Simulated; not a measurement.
# Timings for CH4BMgN: r²SCAN, CCSD(T) and more

CH4BMgN (SMILES B=[N][Mg][CH3]) has 8 atoms, and is taken here as neutral and with spin multiplicity 1. A run at the CCSD(T)/def2-TZVP level (149 basis functions) took 39 s, on 2 threads of an Intel Xeon at 2.5 GHz (Skylake/Cascade Lake). Every run below took under a minute.

Neighbour distances include: Mg–N 1.91 Å, Mg–C 2.08 Å, B–N 1.26 Å, C–H 1.09 Å. Single points, run with an electronic-structure code. Each one ran with 2 threads of an Intel Xeon at 2.5 GHz (Skylake/Cascade Lake).

| Method | Basis | Energy (hartree) | Correlation energy (hartree) | HOMO–LUMO gap (eV) | Dipole (D) | Wall time | Notes |
| --- | --- | --- | --- | --- | --- | --- | --- |
| PBE0 | def2-TZVPD (182 functions) | −320.00823 | – | 6.54 | 0.25 | 6.9 s | also forces |
| CCSD(T) | def2-TZVP (149 functions) | −319.73834 | −0.72138 | – | – | 39 s | 4 frozen orbitals |

No cost ratio is given, since the runs differ in settings.

Another geometry was used too. Neighbour distances include: Mg–N 1.90 Å, Mg–C 2.10 Å, B–N 1.26 Å, C–H 1.09 Å. Single point, computed with an electronic-structure code. Settings: def2-SVP (80 functions); no search from other starts. r²SCAN-D4 took 2.1 s on 2 threads of an Intel Xeon at 2.5 GHz (Skylake/Cascade Lake). Result: energy −319.93999 hartree, HOMO–LUMO gap 3.91 eV.

The CCSD(T)/def2-TZVP run was launched with `dft run input.yaml --threads 2 --pin off --max-ram 4350MiB --events-out events.jsonl --progress --plain --runs-dir runs`.

Times are wall-clock times, each measured once on a shared host, where other jobs can slow it. The times of the program are those of a development build of December 2026. Unless noted, its times include a search for a lower state from other starts. Results belong to these settings; their convergence is not shown here.
